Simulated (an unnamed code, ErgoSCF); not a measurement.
# Timings for CH4BeO: Slater and PBE0

CH4BeO has 7 atoms, and is taken here with a charge of −1 and with spin multiplicity 2. A run at the PBE0/def2-TZVPD level (135 basis functions) needed 14 s in the unnamed code, on 1 thread of an AMD EPYC (Zen 3). Every run below took under a minute.

Neighbour distances: Be–O 1.40 Å, Be–C 1.67 Å, O–H 0.95 Å, C–H 1.10 to 1.11 Å. Single point, run with the unnamed code. Settings: def2-TZVPD (135 functions); unrestricted; no search from other starts. PBE0 took 14 s on 1 thread of an AMD EPYC (Zen 3). Result: energy −130.41493 hartree.

Another geometry was used too. Neighbour distances: Be–O 1.37 Å, Be–C 1.73 Å, O–H 0.94 Å, C–H 1.09 Å. Single point, computed with ErgoSCF 3.8. Settings: DunningTZ (45 functions); unrestricted. Slater took 12 s on 1 thread of an Intel Xeon at 2.5 GHz (Skylake/Cascade Lake). Result: energy −127.84961 hartree.

The PBE0/def2-TZVPD run was launched with `dft run input.yaml --threads 1 --pin off --max-ram 2610MiB --events-out events.jsonl --progress --plain --runs-dir runs`.

Times are wall-clock times, each measured once on a host shared with other jobs, which makes it rough. The times of the unnamed code are those of a development build of December 2026. The results hold for the settings shown, and need not be converged.
